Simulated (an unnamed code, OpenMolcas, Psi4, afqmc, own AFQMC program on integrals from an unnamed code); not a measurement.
# GeNH3: results and run times by method

GeNH3 has 5 atoms, and is taken here as neutral and with spin multiplicity 3, which need not be its ground state. A run at the CCSD(T)/def2-QZVPP level (236 basis functions) needed 18 s in the unnamed code, on one NVIDIA H100 GPU and 1 thread of an AMD EPYC 7R13 (Zen 3).

Neighbour distances: Ge–N 1.89 Å, Ge–H 1.54 Å. Single points, run with the unnamed code.

| Method | Basis | Energy (hartree) | Correlation energy (hartree) | Wall time | Hardware | Notes |
| --- | --- | --- | --- | --- | --- | --- |
| LDA | cc-pVDZ (56 functions) | −2129.73513 | – | 0.63 s | 1 thread, Arm Neoverse V2 | unrestricted |
| PBE | cc-pVDZ (56 functions) | −2133.00301 | – | 1.2 s | 1 thread, Arm Neoverse V2 | unrestricted |
| r²SCAN | cc-pVDZ (56 functions) | −2133.35508 | – | 3.4 s | 1 thread, Arm Neoverse V2 | unrestricted |
| HF | cc-pVDZ (56 functions) | −2131.45853 | – | 0.63 s | 1 thread, Arm Neoverse V2 | unrestricted |
| B3LYP | cc-pVDZ (56 functions) | −2133.44378 | – | 1.8 s | 1 thread, Arm Neoverse V2 | unrestricted |
| PBE0 | cc-pVDZ (56 functions) | −2133.06836 | – | 1.8 s | 1 thread, Arm Neoverse V2 | unrestricted |
| ωB97M-V | cc-pVDZ (56 functions) | −2133.24720 | – | 7.5 s | 1 thread, Arm Neoverse V2 | unrestricted |
| B2PLYP | cc-pVDZ (56 functions) | −2132.91826 | – | 1.8 s | 1 thread, Arm Neoverse V2 | 15 frozen orbitals; unrestricted |
| MP2 | cc-pVDZ (56 functions) | −2131.65388 | −0.20217 | 0.78 s | 1 thread, Arm Neoverse V2 | 15 frozen orbitals; restricted open-shell |
| RPA@PBE | cc-pVDZ (56 functions) | −2131.82045 | −0.39915 | 1.6 s | 1 thread, Arm Neoverse V2 | 15 frozen orbitals; unrestricted |
| CCSD(T) | cc-pVDZ (56 functions) | −2131.69996 | −0.24142 | 2.9 s | 1 thread, Arm Neoverse V2 | 15 frozen orbitals; unrestricted |
| CCSD(T) | def2-QZVPP (236 functions) | −2131.87109 | −0.31443 | 18 s | 1 × NVIDIA H100 + 1 thread, AMD EPYC 7R13 (Zen 3) | 15 frozen orbitals; unrestricted |
| CCSDT(Q) | cc-pVDZ (56 functions) | −2131.70131 | −0.24277 | 29 s | 1 thread, Arm Neoverse V2 | 15 frozen orbitals; unrestricted |

No ratio to PBE/cc-pVDZ is drawn for the higher levels, because of different hardware or settings or searches for a lower state. CCSDT(Q)/cc-pVDZ lies 1.35 millihartree below CCSD(T)/cc-pVDZ.

The geometry is the same as above. Single points, run with afqmc (an in-house AFQMC program). Settings: cc-pVDZ (56 functions); unrestricted; 12 correlated electrons; integrals made beforehand.

| Method | Energy (hartree) | Hardware | Notes |
| --- | --- | --- | --- |
| AFQMC/CISD | −2131.70078 | 1 thread, Arm Neoverse V2 | phaseless, with the CISD trial state; statistical error 0.39 millihartree |
| AFQMC/CISD | −2131.70088 | 1 × NVIDIA H100 + 2 threads, AMD EPYC 7R13 (Zen 3) | phaseless, with the CISD trial state; statistical error 0.09 millihartree |

Another geometry was used too. Neighbour distances: Ge–N 1.73 Å, Ge–H 1.50 Å. Single points, computed with Psi4 1.11. Settings: unrestricted.

| Method | Basis | Energy (hartree) | Correlation energy (hartree) | Dipole (D) | Hardware | Notes |
| --- | --- | --- | --- | --- | --- | --- |
| r²SCAN | aug-cc-pVDZ (86 functions) | −2133.34946 | – | 1.61 | 1 thread, Intel Xeon 6975P-C (Granite Rapids) | also forces |
| B3LYP | aug-cc-pVDZ (86 functions) | −2133.43793 | – | 1.61 | 1 thread, Intel Xeon Platinum 8488C (Sapphire Rapids) |  |
| B2PLYP | 6-31G* (52 functions) | −2132.68763 | – | – | 1 thread, Intel Xeon 6975P-C (Granite Rapids) | 10 frozen orbitals; density fitting for correlation |
| CCSD(T) | cc-pVDZ (56 functions) | −2131.70485 | −0.26231 | – | 1 thread, Intel Xeon Platinum 8259CL (Cascade Lake) | 10 frozen orbitals |

No ratio to r²SCAN/aug-cc-pVDZ is drawn for B3LYP/aug-cc-pVDZ, B2PLYP/6-31G* or CCSD(T)/cc-pVDZ, since the runs differ in hardware or settings.

The geometry is the same as just above. Single points, computed with OpenMolcas 26.06. Hardware for each run: 1 thread of an Intel Xeon Platinum 8259CL (Cascade Lake).

| Method | Basis | Energy (hartree) | Dipole (D) | Notes |
| --- | --- | --- | --- | --- |
| r²SCAN | 3-21G (37 functions) | −2122.91914 | 1.68 | unrestricted; also forces |
| HF | def2-SVP (61 functions) | −2131.16199 | 1.40 | unrestricted; also forces |
| PBE0 | def2-SVP (61 functions) | −2132.77802 | 1.52 | unrestricted; also forces |
| CCSD(T) | cc-pVDZ (56 functions) | −2131.70476 | – | 10 frozen orbitals; restricted open-shell |

The CCSD(T)/def2-QZVPP run was launched with `dft run in.yaml --threads 1 --pin off --events-out ev --progress --plain --max-ram 16896MiB --backend cuda --devices 0, --max-vram 18GiB`.

Times are wall-clock times, each measured once on a shared host, where other jobs can slow it. Other jobs may have used the GPU too. The unnamed code was a development build of December 2026, and later builds may differ in speed. Unless noted, its times include a search for a lower state from other starts. Results belong to these settings; their convergence is not shown here.
